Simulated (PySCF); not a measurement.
# C5H9BO2 at 2 levels of theory: results, times and hardware

C5H9BO2 (SMILES C=C(B(C)C)C(=O)O) has 17 atoms, and is taken here as neutral and with spin multiplicity 1. A TDDFT calculation at the PBE0/def2-SVPD level (238 basis functions) needed 45 s in PySCF, on 1 thread of an Arm Neoverse V2. Every run below took under a minute.

Neighbour distances include: C–O 1.20 to 1.35 Å, C–C 1.33 to 1.48 Å, B–C 1.57 Å, O–H 0.97 Å. TDDFT calculations with polarisability, run with PySCF 2.14.0 (with in-house routines). Settings: density fitting.

| Method | Basis | Lowest singlet excitation (eV) | HOMO–LUMO gap (eV) | Wall time | Hardware | Notes |
| --- | --- | --- | --- | --- | --- | --- |
| B97-2 | 6-311G** (198 functions) | 4.92 | 6.13 | 45 s | 1 thread, Arm Neoverse N1 | 1 singlet and 2 triplets; continuum solvent, dimethylsulfoxide |
| PBE0 | def2-SVPD (238 functions) | 4.80 | 6.35 | 45 s | 1 thread, Arm Neoverse V2 | 6 singlets and 2 triplets |

No cost ratio is given, since the runs differ in hardware and settings.

Times are wall-clock times, each measured once on a host shared with other jobs, which makes it rough. Results belong to these settings; their convergence is not shown here.
